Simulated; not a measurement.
# GaGeH5OF at 2 levels of theory: results, times and hardware

GaGeH5OF has 9 atoms, and is taken here with a charge of +1 and with spin multiplicity 1. A run at the r²SCAN-D4/def2-SVP level (117 basis functions) took 0.98 s, on 2 threads of an Intel Xeon 6975P-C (Granite Rapids). Every run below took under ten seconds.

Neighbour distances include: Ge–O 1.94 Å, Ga–O 2.04 Å, Ge–H 1.62 Å, Ga–H 1.53 Å. No bond of normal length joins HF and GaGeH4O, which come within 2.28 Å. Single points, computed with an electronic-structure code. Hardware for each run: 2 threads of an Intel Xeon 6975P-C (Granite Rapids).
- r²SCAN-D4 (def2-SVP, 117 functions; no search from other starts): 0.98 s; energy −4178.94829 hartree, HOMO–LUMO gap 3.12 eV
- HF (STO-3G, 51 functions): 0.24 s; energy −4127.24858 hartree

No cost ratio is given, since the runs differ in settings.

The r²SCAN-D4/def2-SVP run was launched with `dft run input.yaml --threads 2 --pin off --max-ram 4350MiB --events-out events.jsonl --progress --plain --runs-dir runs`.

Times are wall-clock times, each measured once on a host shared with other jobs, which makes it rough. The program was a development build of December 2026, and later builds may differ in speed. Unless noted, its times include a search for a lower state from other starts. The results hold for the settings shown, and need not be converged.
